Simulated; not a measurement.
# C4H14InN: results and run times by method

C4H14InN has 20 atoms, and is taken here as neutral and with spin multiplicity 1. A run at the CCSD(T)/def2-SVP level (166 basis functions) finished in 19 s, on one NVIDIA H100 GPU and 2 threads of an AMD EPYC 7R13 (Zen 3), building on an earlier run. Every run below took under a minute.

Neighbour distances include: In–N 2.41 Å, C–N 1.47 to 1.48 Å, C–C 1.52 Å, In–H 1.74 Å. Single points, run with an electronic-structure code. Settings: no search from other starts.

| Method | Basis | Energy (hartree) | Correlation energy (hartree) | HOMO–LUMO gap (eV) | Wall time | Hardware | Notes |
| --- | --- | --- | --- | --- | --- | --- | --- |
| BLYP-D4 | def2-TZVP (289 functions) | −405.63871 | – | 5.41 | 4.5 s | 4 threads, Arm Neoverse V2 | core potential; started from an earlier run |
| revPBE-D4 | def2-TZVP (289 functions) | −405.80939 | – | 5.50 | 4.1 s | 4 threads, Arm Neoverse V2 | core potential; started from an earlier run |
| r²SCAN-D4 | def2-TZVP (289 functions) | −405.72286 | – | 6.09 | 9.0 s | 4 threads, Arm Neoverse V2 | core potential; started from an earlier run |
| HF | STO-3G (66 functions) | −5894.39494 | – | 17.13 | 10 s | 1 × NVIDIA H100 + 2 threads, AMD EPYC 7R13 (Zen 3) |  |
| HSE06-D4 | def2-TZVP (289 functions) | −405.51234 | – | 6.56 | 7.0 s | 4 threads, Arm Neoverse V2 | core potential; started from an earlier run |
| PBE0-D4 | def2-TZVP (289 functions) | −405.52900 | – | 7.31 | 11 s | 4 threads, Arm Neoverse V2 | core potential; started from an earlier run |
| PBE-QIDH | def2-TZVP (289 functions) | −405.27282 | – | – | 9.0 s | 1 × NVIDIA H100 + 2 threads, AMD EPYC 7R13 (Zen 3) | 9 frozen orbitals; core potential; started from an earlier run |
| MP2 | def2-TZVP (289 functions) | −404.52799 | −1.21046 | – | 8.0 s | 4 threads, Arm Neoverse V2 | 9 frozen orbitals; core potential; started from an earlier run |
| RPA@PBE | def2-TZVP (289 functions) | −405.21994 | −1.97795 | – | 15 s | 4 threads, Arm Neoverse V2 | 9 frozen orbitals; core potential; started from an earlier run |
| CCSD(T) | def2-SVP (166 functions) | −404.07370 | −0.99087 | – | 19 s | 1 × NVIDIA H100 + 2 threads, AMD EPYC 7R13 (Zen 3) | 9 frozen orbitals; core potential; started from an earlier run |

No ratio to BLYP-D4/def2-TZVP is drawn for the higher levels, because of different hardware or settings or a start from an earlier run.

The CCSD(T)/def2-SVP run was launched with `dft run in.yaml --threads 2 --pin off --events-out ev --progress --plain --max-ram 32768MiB --backend cuda --devices 0, --max-vram 18GiB`.

Each time is the wall time of a single run on a host shared with other jobs, which makes it rough. Other jobs may have used the GPU too. The times of the program are those of a development build of December 2026. Results belong to these settings; their convergence is not shown here.
